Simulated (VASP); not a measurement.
# MnF2: results and run times by method

The system is a crystal of composition MnF2. A run at the r²SCAN level (3 atoms, 13×14×7 k mesh) needed 32 min in VASP, with 1 MPI rank on an AMD EPYC (Zen 5).

Cell: 3 atoms, space group R-3m, edges of 5.136 Å, angles of 36°, 13.95 Å³ per atom. Single points with forces, stress and populations, computed with VASP 6.6.1. Settings: plane waves to 600 eV with PAW (F, Mn_pv); spin-polarised.

| Method | k mesh | Gap (eV) | Pressure (GPa) | Largest force (eV/Å) | Net moment (μB) | Wall time | Hardware | Notes |
| --- | --- | --- | --- | --- | --- | --- | --- | --- |
| LDA+U | 7×7×7 | – | −15.5 | 1.838 | 1.00 | 4.7 min | 1 MPI rank, Intel Xeon Platinum 8488C (Sapphire Rapids) | U = 4 eV on Mn; total moment held |
| PBE | 10×10×10 | 1.91 | −0.9 | 0.917 | 5.00 | 7.2 min | 1 MPI rank, Intel Xeon | also fields on a grid |

No ratio is drawn from the two times, since the runs differ in hardware and settings. The forces show that the atoms are well away from equilibrium.

Another cell: 3 atoms, space group R-3m, edges of 2.970, 2.970 and 4.996 Å, angles of 107.3°, 90° and 120°, 11.95 Å³ per atom. Single point with forces, stress and fields on a grid, computed with VASP 6.6.1. Settings: plane waves to 660 eV with PAW (F, Mn_pv); a 13×14×7 k mesh; no spin polarisation; symmetry off. r²SCAN took 32 min with 1 MPI rank on an AMD EPYC (Zen 5). Result: no gap, pressure −13.3 GPa, largest force 1.295 eV/Å.

The forces show that the atoms are well away from equilibrium. The time of r²SCAN includes a first step with PBE, which took 7.5 min.

Each step of the r²SCAN run was launched with `mpirun -np 1 vasp_std > vasp.out`.

Each time is the wall time of a single run on a host shared with other jobs, which makes it rough. Gaps are read on the k mesh, which can miss the band edges. Results belong to these settings; their convergence is not shown here.
